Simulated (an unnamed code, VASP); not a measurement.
# La2RuSn4 at 2 levels of theory: results, times and hardware

The system is a periodic cell of composition La2RuSn4. A run at the r²SCAN level (28 atoms, 3×3×3 k mesh) took 2.1 min in the unnamed code, on 8 threads of an Arm Neoverse V1.

Cell: 28 atoms, edges of 9.433, 10.107 and 10.115 Å, angles of 118.2°, 103.6° and 103.4°, 27.04 Å³ per atom. Single point with forces and stress, run with the unnamed code. Settings: plane waves to 500 eV with PAW; a 3×3×3 k mesh; no spin polarisation. r²SCAN took 2.1 min on 8 threads of an Arm Neoverse V1. Result: no gap, pressure 0.0 GPa, largest force 0.042 eV/Å.

Another cell: 28 atoms, space group Amm2, edges of 9.356, 9.930 and 9.932 Å, angles of 117.6°, 103.6° and 103.6°, 26.02 Å³ per atom. Single point with forces and stress, run with VASP 6.6.1. Settings: plane waves to 500 eV with PAW (La, Ru_pv, Sn_d); a 3×3×3 k mesh; no spin polarisation; PBEsol with 1 MPI rank on an Intel Xeon. Result: no gap, pressure −0.1 GPa, largest force 0.051 eV/Å.

The r²SCAN run was launched with `dft run input.yaml --threads 8 --pin off --max-ram 14336MiB --backend cpu --events-out ev --progress --plain --runs-dir out`.

Each time is the wall time of a single run on a host shared with other jobs, which makes it rough. The unnamed code was a development build of December 2026, and later builds may differ in speed. Results belong to these settings; their convergence is not shown here.
